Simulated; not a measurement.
# How long does HSE06 take for SrZrO3?

The system is a periodic cell of composition SrZrO3. A run at the HSE06+SOC level (40 atoms, 1×1×1 k mesh) took 45 s, on one NVIDIA GB300 GPU and 8 threads of an Arm Neoverse V2. Every run below took under a minute.

Cell: 40 atoms, edges of 8.175 Å, angles of 90°, 13.66 Å³ per atom. Single point with forces, populations and analysis of states, computed with an electronic-structure code. Settings: plane waves to 420 eV with PAW; a 1×1×1 k mesh; noncollinear spin. HSE06+SOC took 45 s on one NVIDIA GB300 GPU and 8 threads of an Arm Neoverse V2. Result: gap 5.21 eV, largest force 0.081 eV/Å.

Starting cell: 40 atoms, space group P1, edges of 8.257 Å, angles of 90°, 14.07 Å³ per atom. Relaxation of the atoms and part of the cell, computed with an electronic-structure code. Further output: populations. Settings: plane waves to 420 eV with PAW; a 1×1×1 shifted k mesh; no spin polarisation; symmetry off. PBEsol took 11 s on one NVIDIA GB300 GPU and 8 threads of an Arm Neoverse V2. Result: relaxed volume 13.66 Å³/atom, gap 4.34 eV.

The HSE06+SOC run was launched with `dft run in.yaml --threads 8 --pin off --max-ram 118750MiB --runs-dir r --events-out ev --progress --plain --backend cuda --devices 0,`.

Each time is the wall time of a single run on a host shared with other jobs, which makes it rough. Other jobs may have used the GPU too. The times of the program are those of a development build of December 2026. With spin, its times can include a search for a lower state. Gaps are read on the k mesh, which can miss the band edges. The 1×1×1 mesh is coarse, and a denser one would cost more. Results belong to these settings; their convergence is not shown here.
